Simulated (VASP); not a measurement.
What PBE and r²SCAN cost for Ca2Al3O3

The system is a crystal of composition Ca2Al3O3. A run at the r²SCAN level (8 atoms, 12×12×4 k mesh) finished in 23 min in VASP, with 1 MPI rank on an AMD EPYC (Zen 5).

Cell: 8 atoms, space group P-3m1, edges of 3.160, 3.160 and 12.817 Å, angles of 90°, 90° and 120°, 13.86 Å³ per atom. Single points with forces and stress, run with VASP 6.6.1. Settings: a 12×12×4 k mesh; no spin polarisation.

Method  Basis                       Gap (eV)  Pressure (GPa)  Largest force (eV/Å)  Wall time  Hardware
PBE     PAW (Al, Ca_sv, O), 600 eV  none      0.2             0.045                 4.2 min    1 MPI rank, Intel Xeon
r²SCAN  PAW (Al, Ca_sv, O), 660 eV  none      −2.8            0.088                 23 min     1 MPI rank, AMD EPYC (Zen 5)

No ratio is drawn from the two times, since the runs differ in hardware and settings. The time of r²SCAN includes a first step with PBE, which took 4.8 min.

Each step of the r²SCAN run was launched with:
    mpirun -np 1 vasp_std > vasp.out

Each time is the wall time of a single run on a shared host, where other jobs can slow it. The results hold for the settings shown, and need not be converged.
